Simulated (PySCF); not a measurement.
# What revPBE and r²SCAN cost for NoH5O

NoH5O has 7 atoms, and is taken here with a charge of −1 and with spin multiplicity 1. A run at the r²SCAN level (126 basis functions) finished in 16 s in PySCF, on 2 threads of an Intel Xeon Platinum 8488C (Sapphire Rapids), building on an earlier run. Every run below took under a minute.

Neighbour distances: No–O 2.52 Å, No–H 2.19 to 2.42 Å, O–H 0.99 Å. Single points with forces, computed with PySCF 2.14.0. Settings: No Stuttgart RSC 1997 with ECP60, H def2-SVP, O def2-SVP (126 functions); density fitting; started from an earlier run. Each run used 2 threads of an Intel Xeon Platinum 8488C (Sapphire Rapids).

| Method | Energy (hartree) | HOMO–LUMO gap (eV) | Wall time |
| --- | --- | --- | --- |
| revPBE | −1027.03768 | 0.93 | 12 s |
| r²SCAN | −1026.28647 | 1.32 | 16 s |

No ratio is drawn from the two times, because of a start from an earlier run. The highest filled level lies above zero in at least one run, where the extra charge is then held only by the finite basis.

The r²SCAN run was launched with `OMP_NUM_THREADS=2 python run.py`.

Times are wall-clock times, each measured once on a shared host, where other jobs can slow it. Results belong to these settings; their convergence is not shown here.
